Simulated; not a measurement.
# The cost of calculations on Ge5Si19O48

The system is a periodic cell of composition Ge5Si19O48. A run at the HSE06 level (72 atoms, 1×1×1 shifted k mesh) took 44 s, on one NVIDIA H100 GPU and 2 threads of an AMD EPYC 7R13 (Zen 3). Every run below took under a minute.

Cell: 72 atoms, space group P1, edges of 9.900, 9.926 and 10.951 Å, angles of 90°, 90° and 120°, 12.94 Å³ per atom. Single point with forces, populations and analysis of states, computed with an electronic-structure code. Settings: plane waves to 420 eV with PAW; a 1×1×1 shifted k mesh; no spin polarisation; symmetry off. HSE06 took 44 s on one NVIDIA H100 GPU and 2 threads of an AMD EPYC 7R13 (Zen 3). Result: gap 7.44 eV, largest force 0.416 eV/Å.

Starting cell: 72 atoms, space group P1, edges of 9.917, 9.917 and 10.979 Å, angles of 90°, 90° and 120°, 12.99 Å³ per atom. Relaxation of the atoms and part of the cell, computed with an electronic-structure code. Further output: populations. Settings: plane waves to 420 eV with PAW; a 1×1×1 shifted k mesh; no spin polarisation; symmetry off. PBEsol took 34 s on one NVIDIA H100 GPU and 2 threads of an AMD EPYC 7R13 (Zen 3). Result: relaxed volume 12.94 Å³/atom, gap 5.38 eV.

The HSE06 run was launched with `dft run in.yaml --threads 2 --pin off --max-ram 20900MiB --runs-dir r --events-out ev --progress --plain --backend cuda --devices 0, --max-vram 18GiB`.

Times are wall-clock times, each measured once on a host shared with other jobs, which makes it rough. Other jobs may have used the GPU too. The times of the program are those of a development build of December 2026. Gaps are read on the k mesh, which can miss the band edges. The 1×1×1 mesh is coarse, and a denser one would cost more. Results belong to these settings; their convergence is not shown here.
